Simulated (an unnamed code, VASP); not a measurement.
How long does r²SCAN take for NbSiSb?

The system is a crystal of composition NbSiSb. A run at the r²SCAN level (6 atoms, 5×5×3 shifted k mesh) needed 3.0 min in VASP, with 1 MPI rank on an Intel Xeon Platinum 8488C (Sapphire Rapids).

Starting cell: 6 atoms, space group P4/nmm, edges of 3.628, 3.628 and 8.153 Å, angles of 90°, 17.89 Å³ per atom. Relaxation of cell and atoms, run with the unnamed code. Settings: plane waves to 420 eV with PAW; a 10×10×6 k mesh; no spin polarisation; PBEsol. Result: relaxed volume 17.88 Å³/atom, no gap.

Another cell: 6 atoms, space group P4/nmm, edges of 3.643, 3.643 and 8.243 Å, angles of 90°, 18.23 Å³ per atom. Single point with forces, stress and fields on a grid, run with VASP 6.6.1. Settings: plane waves to 520 eV with PAW (Nb_sv, Sb, Si); a 5×5×3 shifted k mesh; no spin polarisation. r²SCAN took 3.0 min with 1 MPI rank on an Intel Xeon Platinum 8488C (Sapphire Rapids). Result: no gap, pressure 0.6 GPa, largest force 2.702 eV/Å.

The forces show that the atoms are well away from equilibrium. The time of r²SCAN includes a first step with PBE, which took 49 s.

Each step of the r²SCAN run was launched with:
    mpirun -np 1 vasp_std > vasp.out

Each time is the wall time of a single run on a shared host, where other jobs can slow it. The results hold for the settings shown, and need not be converged.
